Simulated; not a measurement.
# What PBE and B3LYP cost for WH3OCl2F

WH3OCl2F has 8 atoms, and is taken here as neutral and with spin multiplicity 1. A geometry optimisation at the B3LYP-D4/def2-SVP level (111 basis functions) needed 88 s, on 2 threads of an Arm Neoverse V1.

Neighbour distances at the start include: W–Cl 2.32 to 2.36 Å, W–F 1.92 Å, W–O 1.85 Å, W–H 1.68 to 1.70 Å. Geometry optimisation, computed with an electronic-structure code. Settings: def2-SVP (111 functions); core potential. B3LYP-D4 took 88 s on 2 threads of an Arm Neoverse V1. Result: energy −1164.12754 hartree, dipole 3.09 D.

Neighbour distances at the start include: W–Cl 2.39 Å, W–F 1.85 Å, W–O 1.94 Å, W–H 1.72 Å. Geometry optimisation, run with an electronic-structure code. Settings: def2-SVP (111 functions); core potential. PBE took 59 s on 2 threads of an Arm Neoverse V2. Result: energy −1163.56785 hartree, dipole 2.87 D.

The B3LYP-D4 run was launched with `dft run input.yaml --threads 2 --pin off --max-ram 3072MiB --backend cpu --events-out ev --progress --plain --runs-dir out`.

Times are wall-clock times, each measured once on a host shared with other jobs, which makes it rough. The program was a development build of December 2026, and later builds may differ in speed. Unless noted, its times include a search for a lower state from other starts. The results hold for the settings shown, and need not be converged.
